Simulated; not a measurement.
# What PBE and r²SCAN cost for VS

The system is a periodic cell of composition VS. A run at the r²SCAN level (4 atoms, 12×12×6 k mesh) finished in 35 s, on 2 threads of an Arm Neoverse V2. Every run below took under five minutes.

Cell: 4 atoms, edges of 3.535, 6.105 and 7.055 Å, angles of 30.1°, 59.9° and 54.6°, 15.55 Å³ per atom. Single points with forces, stress, populations and fields on a grid, computed with an electronic-structure code. Settings: a 12×12×6 k mesh; spin-polarised. Hardware for each run: 2 threads of an Arm Neoverse V2.

| Method | Basis | Gap (eV) | Pressure (GPa) | Wall time | Notes |
| --- | --- | --- | --- | --- | --- |
| PBE | PAW, 420 eV | none | 0.0 | 49 s | started from an earlier run; also bands on a path, DOS and Bader charges |
| r²SCAN | PAW, 500 eV | 0.22 | 5.8 | 35 s |  |

No cost ratio is given, since the runs differ in settings.

Starting cell: 2 atoms, space group Fm-3m, edges of 3.569 Å, angles of 60°, 16.07 Å³ per atom. Relaxation of cell and atoms, computed with an electronic-structure code. Further output: populations. Settings: plane waves to 500 eV with PAW; a 14×14×14 k mesh; spin-polarised. r²SCAN took 62 s on 1 thread of an Arm Neoverse V2. Result: relaxed volume 16.96 Å³/atom, no gap, net moment 3.00 μB.

The r²SCAN (single point) run was launched with `dft run input.yaml --threads 2 --pin off --max-ram 2662MiB --backend cpu --events-out ev --progress --plain --runs-dir out`.

Each time is the wall time of a single run on a shared host, where other jobs can slow it. The times of the program are those of a development build of December 2026. With spin, its times can include a search for a lower state. Gaps are read on the k mesh, which can miss the band edges. Some runs may not have reached the lowest state. The results hold for the settings shown, and need not be converged.
